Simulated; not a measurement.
# The cost of calculations on CH5FGeO

CH5FGeO has 9 atoms, and is taken here as neutral and with spin multiplicity 1. A run at the CCSD(T)/def2-TZVPP level (211 basis functions) finished in 75 s, on 4 threads of a virtual AMD Turin.

Neighbour distances include: Ge–F 2.17 Å, Ge–O 1.78 Å, Ge–C 2.04 Å, C–O 1.47 Å. The geometry comes from a search for a transition state. Single points, run with an electronic-structure code. Each one ran with 4 threads of a virtual AMD Turin.

| Method | Basis | Energy (hartree) | Correlation energy (hartree) | HOMO–LUMO gap (eV) | Wall time | Notes |
| --- | --- | --- | --- | --- | --- | --- |
| LDA | def2-TZVPP (211 functions) | −2288.49523 | – | – | 1.1 s |  |
| PBE-D4 | def2-TZVPP (211 functions) | −2292.67030 | – | – | 1.4 s |  |
| B97M-V | def2-TZVPP (211 functions) | −2292.75466 | – | – | 4.1 s |  |
| r²SCAN-D4 | def2-TZVPP (211 functions) | −2293.09595 | – | – | 2.3 s |  |
| HF | STO-3G (38 functions) | −2263.78347 | – | – | 0.25 s |  |
| B3LYP-D4 | def2-TZVPP (211 functions) | −2293.26068 | – | – | 2.2 s |  |
| PBE0-D4 | def2-TZVPP (211 functions) | −2292.72036 | – | 6.97 | 2.4 s |  |
| ωB97M-V | def2-TZVPP (211 functions) | −2293.01005 | – | – | 5.5 s |  |
| PBE-QIDH | def2-TZVPP (211 functions) | −2292.35970 | – | – | 4.4 s | 12 frozen orbitals |
| MP2 | def2-QZVPP (410 functions) | −2291.76383 | −1.27602 | – | 15 s | 12 frozen orbitals |
| RPA@PBE | def2-TZVPP (211 functions) | −2291.84643 | −1.48528 | – | 3.2 s | 12 frozen orbitals |
| CCSD(T) | def2-TZVPP (211 functions) | −2291.44076 | −1.00558 | – | 75 s | 12 frozen orbitals |

At the same numerical settings on the same kind of machine, PBE-QIDH/def2-TZVPP took about 3.1 times as long as PBE-D4/def2-TZVPP, RPA@PBE/def2-TZVPP about 2.3 times and CCSD(T)/def2-TZVPP about 53 times. No ratio to PBE-D4/def2-TZVPP is drawn for MP2/def2-QZVPP, since the runs differ in settings.

The CCSD(T)/def2-TZVPP run was launched with `dft run in.yaml --threads 4 --pin off --events-out ev --progress --plain --max-ram 9574MiB`.

Times are wall-clock times, each measured once on a shared host, where other jobs can slow it. The program was a development build of December 2026, and later builds may differ in speed. Unless noted, its times include a search for a lower state from other starts. Results belong to these settings; their convergence is not shown here.
